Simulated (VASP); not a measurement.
# WIn3: results and run times by method

The system is a crystal of composition WIn3. A relaxation of cell and atoms at the r²SCAN level (8 atoms, 4×4×4 k mesh) needed 38 min in VASP, with 1 MPI rank on an AMD EPYC (Zen 4).

Starting cell: 8 atoms, space group Pm-3n, edges of 5.686 Å, angles of 90°, 22.97 Å³ per atom. Relaxations of cell and atoms, computed with VASP 6.6.1. Settings: a 4×4×4 k mesh; no spin polarisation.
- PBE (plane waves to 500 eV with PAW (In_d, W_sv)): 4.0 min with 1 MPI rank on an AMD EPYC (Zen 5); relaxed volume 21.39 Å³/atom, no gap
- r²SCAN (plane waves to 550 eV with PAW (In_d, W_sv)): 38 min with 1 MPI rank on an AMD EPYC (Zen 4); relaxed volume 20.86 Å³/atom, no gap

No ratio is drawn from the two times, since the runs differ in hardware and settings. The time of r²SCAN includes a first relaxation with PBE, which took 4.7 min.

Each step of the r²SCAN run was launched with `mpirun -np 1 vasp_std > vasp.out`.

Each time is the wall time of a single run on a shared host, where other jobs can slow it. Results belong to these settings; their convergence is not shown here.
